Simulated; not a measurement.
# C28H30O6S3Si2: results and run times by method

C28H30O6S3Si2 has 69 atoms, and is taken here with a charge of −1 and with spin multiplicity 2. A run at the PBE0-D4/def2-TZVP level (1419 basis functions) finished in 30 s, on one NVIDIA H100 GPU and 4 threads of an AMD EPYC 7R13 (Zen 3).

Neighbour distances include: C–S 1.76 to 1.77 Å, Si–C 1.84 to 1.89 Å, C–O 1.36 to 1.43 Å, C–C 1.24 to 1.52 Å. Single points, run with an electronic-structure code. Settings: def2-TZVP (1419 functions); unrestricted; no search from other starts; density fitting. Each one ran with one NVIDIA H100 GPU and 4 threads of an AMD EPYC 7R13 (Zen 3).

| Method | Energy (hartree) | Wall time | Notes |
| --- | --- | --- | --- |
| PBE-D4 | −3307.98384 | 15 s | started from an earlier run |
| PBE0-D4 | −3308.19785 | 30 s |  |

No ratio is drawn from the two times, since the runs differ in settings. The highest filled level lies above zero in at least one run, where the extra charge is then held only by the finite basis.

The PBE0-D4 run was launched with `dft run in.yaml --threads 4 --pin off --events-out ev --progress --plain --max-ram 66560MiB --backend cuda --devices 0, --max-vram 37GiB`.

Times are wall-clock times, each measured once on a host shared with other jobs, which makes it rough. Other jobs may have used the GPU too. The program was a development build of December 2026, and later builds may differ in speed. The results hold for the settings shown, and need not be converged.
